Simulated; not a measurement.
In51Ga13As64: results and run times by method

The system is a periodic cell of composition In51Ga13As64. A run at the HSE06 level (128 atoms, 1×1×1 k mesh) needed 3.4 min, on one NVIDIA GB300 GPU and 32 threads of an Arm Neoverse V2.

Cell: 128 atoms, space group P1, edges of 16.966 Å, angles of 60°, 26.98 Å³ per atom. Single points with forces, populations and analysis of states, run with an electronic-structure code. Settings: a 1×1×1 k mesh; no spin polarisation. Each run used one NVIDIA GB300 GPU and 32 threads of an Arm Neoverse V2.

Method  Basis        Gap (eV)  Largest force (eV/Å)  Wall time
PBE     PAW, 420 eV  none      0.076                 11 s
r²SCAN  PAW, 500 eV  0.21      0.087                 16 s
HSE06   PAW, 420 eV  0.57      0.091                 3.4 min

No ratio to PBE is drawn for r²SCAN or HSE06, because of different settings or a GPU on a shared host. HSE06 gives a gap of 0.57 eV where PBE gives none.

The HSE06 run was launched with:
    dft run in.yaml --threads 32 --pin off --max-ram 171000MiB --runs-dir r --events-out ev --progress --plain --backend cuda --devices 0,

Each time is the wall time of a single run on a host shared with other jobs, which makes it rough. Other jobs may have used the GPU too. The times of the program are those of a development build of December 2026. Gaps are read on the k mesh, which can miss the band edges. The 1×1×1 mesh is coarse, and a denser one would cost more. Results belong to these settings; their convergence is not shown here.
